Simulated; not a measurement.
# SnGeH3ClF: results and run times by method

SnGeH3ClF has 7 atoms, and is taken here as neutral and with spin multiplicity 2. A run at the r²SCAN-D4/def2-SVP level (105 basis functions) took 5.4 s, on 2 threads of an Arm Neoverse V2. Every run below took under ten seconds.

Neighbour distances include: Sn–Ge 2.88 Å, Sn–Cl 2.62 Å, Ge–F 1.94 Å, Sn–H 1.81 Å. Single points, run with an electronic-structure code. Settings: unrestricted. Each one ran with 2 threads of an Arm Neoverse V2.
- r²SCAN-D4 (def2-SVP, 105 functions; no search from other starts; core potential): 5.4 s; energy −2852.66219 hartree
- HF (STO-3G, 62 functions): 3.9 s; energy −8569.29099 hartree

No ratio is drawn from the two times, since the runs differ in settings.

The r²SCAN-D4/def2-SVP run was launched with `dft run input.yaml --threads 2 --pin off --max-ram 4350MiB --events-out events.jsonl --progress --plain --runs-dir runs`.

Times are wall-clock times, each measured once on a host shared with other jobs, which makes it rough. The program was a development build of December 2026, and later builds may differ in speed. Unless noted, its times include a search for a lower state from other starts. The results hold for the settings shown, and need not be converged.
